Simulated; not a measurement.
# The cost of calculations on GaSiH7

GaSiH7 has 9 atoms, and is taken here as neutral and with spin multiplicity 1. A geometry optimisation at the PBE0-D4/def2-SVP level (85 basis functions) needed 13 s, on 2 threads of an Arm Neoverse V1. Every run below took under a minute.

Neighbour distances at the start: Ga–Si 2.35 Å, Ga–H 1.58 Å, Si–H 1.50 Å, H–H 0.70 Å. No bond of normal length joins GaSiH5 and H2, which come within 2.36 Å. Geometry optimisation, computed with an electronic-structure code. Settings: def2-SVP (85 functions). PBE0-D4 took 13 s on 2 threads of an Arm Neoverse V1. Result: energy −2217.76796 hartree, dipole 0.19 D.

Neighbour distances at the start: Ga–Si 2.35 Å, Ga–H 1.58 Å, Si–H 1.51 Å, H–H 0.73 Å. No bond of normal length joins GaSiH5 and H2, which come within 2.29 Å. Geometry optimisation, run with an electronic-structure code. Settings: def2-SVP (85 functions). PBE took 15 s on 2 threads of an Intel Xeon 6975P-C (Granite Rapids). Result: energy −2217.68752 hartree, dipole 1.06 D.

The PBE0-D4 run was launched with `dft run input.yaml --threads 2 --pin off --max-ram 3072MiB --backend cpu --events-out ev --progress --plain --runs-dir out`.

Times are wall-clock times, each measured once on a shared host, where other jobs can slow it. The times of the program are those of a development build of December 2026. Unless noted, its times include a search for a lower state from other starts. Results belong to these settings; their convergence is not shown here.
